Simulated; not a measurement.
Pt2H3: results and run times by method

Pt2H3 has 5 atoms, and is taken here with a charge of −1 and with spin multiplicity 1. A run at the CCSD(T)/def2-TZVPPD level (169 basis functions) took 87 s, on 4 threads of an Arm Neoverse V1, building on an earlier run.

Neighbour distances: Pt–Pt 2.51 Å, Pt–H 1.53 to 1.55 Å. Single points, computed with an electronic-structure code. Settings: no search from other starts; core potential; started from an earlier run. Each one ran with 4 threads of an Arm Neoverse V1.

Method      Basis                        Energy (hartree)  Correlation energy (hartree)  HOMO–LUMO gap (eV)  Wall time  Notes
PBE-D4      def2-TZVPD (113 functions)   −240.67239        –                             2.02                1.1 s      also forces
B97M-V      def2-TZVPD (113 functions)   −240.52487        –                             2.19                4.3 s
r²SCAN-D4   def2-TZVPD (113 functions)   −240.67902        –                             2.42                2.1 s
BHLYP-D4    def2-TZVPD (113 functions)   −240.24295        –                             5.28                1.4 s
r²SCAN0-D4  def2-TZVPD (113 functions)   −240.53151        –                             4.15                2.2 s
r²SCANh-D4  def2-TZVPD (113 functions)   −240.61934        –                             3.12                2.2 s
PBE-QIDH    def2-TZVPD (113 functions)   −240.17134        –                             –                   2.1 s      no frozen orbitals
MP2         def2-TZVPD (113 functions)   −239.58453        −1.01584                      –                   0.70 s     no frozen orbitals
RPA@PBE     def2-TZVPD (113 functions)   −239.82063        −1.31122                      –                   2.1 s      no frozen orbitals
CCSD(T)     def2-TZVPPD (169 functions)  −239.89619        −1.32209                      –                   87 s       no frozen orbitals

No ratio to PBE-D4/def2-TZVPD is drawn for the higher levels, since the runs differ in settings.

The CCSD(T)/def2-TZVPPD run was launched with:
    dft run in.yaml --threads 4 --pin off --events-out ev --progress --plain --max-ram 3916MiB

Times are wall-clock times, each measured once on a shared host, where other jobs can slow it. The program was a development build of December 2026, and later builds may differ in speed. Results belong to these settings; their convergence is not shown here.
